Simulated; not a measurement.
# Re2O2: results and run times by method

Re2O2 has 4 atoms, and is taken here with a charge of +1 and with spin multiplicity 2. A run at the CCSD(T)/def2-TZVP level (142 basis functions) took 55 s, on 4 threads of an Arm Neoverse V2, building on an earlier run. Every run below took under a minute.

Neighbour distances: Re–Re 2.93 Å, Re–O 1.86 to 1.94 Å. Single points, computed with an electronic-structure code. Settings: def2-TZVP (142 functions); unrestricted; no search from other starts; core potential; started from an earlier run. Each one ran with 4 threads of an Arm Neoverse V2.
- PBE-D4 (also forces): 2.6 s; energy −306.68710 hartree
- r²SCAN-D4: 4.9 s; energy −306.76548 hartree
- HF: 2.3 s; energy −304.61733 hartree
- PBE0-D4: 1.8 s; energy −306.55699 hartree
- r²SCANh-D4: 5.5 s; energy −306.70025 hartree
- CCSD(T) (2 frozen orbitals): 55 s; energy −305.72132 hartree, correlation energy −1.10399 hartree

No ratio to PBE-D4 is drawn for the higher levels, since the runs differ in settings. ⟨S²⟩ of the unrestricted determinant reaches 4.75, against 0.75 for a pure spin state.

The CCSD(T) run was launched with `dft run in.yaml --threads 4 --pin off --events-out ev --progress --plain --max-ram 3916MiB`.

Each time is the wall time of a single run on a host shared with other jobs, which makes it rough. The program was a development build of December 2026, and later builds may differ in speed. Results belong to these settings; their convergence is not shown here.
